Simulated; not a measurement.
# AlBSiH4: results and run times by method

AlBSiH4 has 7 atoms, and is taken here as neutral and with spin multiplicity 1. A run at the CCSD(T)/def2-TZVPP level (171 basis functions) took 16 s, on 2 threads of an Arm Neoverse V2. Every run below took under a minute.

Neighbour distances include: Al–Si 2.43 Å, B–Si 1.85 Å, Al–B 2.00 Å, Si–H 1.49 to 1.56 Å. Single points, computed with an electronic-structure code. Settings: def2-TZVPP (171 functions). Each run used 2 threads of an Arm Neoverse V2.

| Method | Energy (hartree) | Correlation energy (hartree) | HOMO–LUMO gap (eV) | Wall time | Notes |
| --- | --- | --- | --- | --- | --- |
| PBE-D4 | −558.79331 | – | – | 1.8 s |  |
| r²SCAN-D4 | −559.04862 | – | – | 3.5 s |  |
| B3LYP-D4 | −559.17568 | – | – | 2.8 s |  |
| PBE0-D4 | −558.84846 | – | 4.90 | 2.6 s |  |
| ωB97M-V | −559.05413 | – | – | 8.5 s |  |
| CCSD(T) | −558.15788 | −0.37018 | – | 16 s | 11 frozen orbitals |

On like hardware and at like settings, r²SCAN-D4 took about 2.0 times as long as PBE-D4, ωB97M-V about 4.9 times and CCSD(T) about 8.9 times.

The CCSD(T) run was launched with `dft run in.yaml --threads 2 --pin off --events-out ev --progress --plain --max-ram 4352MiB`.

Times are wall-clock times, each measured once on a shared host, where other jobs can slow it. The times of the program are those of a development build of December 2026. Unless noted, its times include a search for a lower state from other starts. Results belong to these settings; their convergence is not shown here.
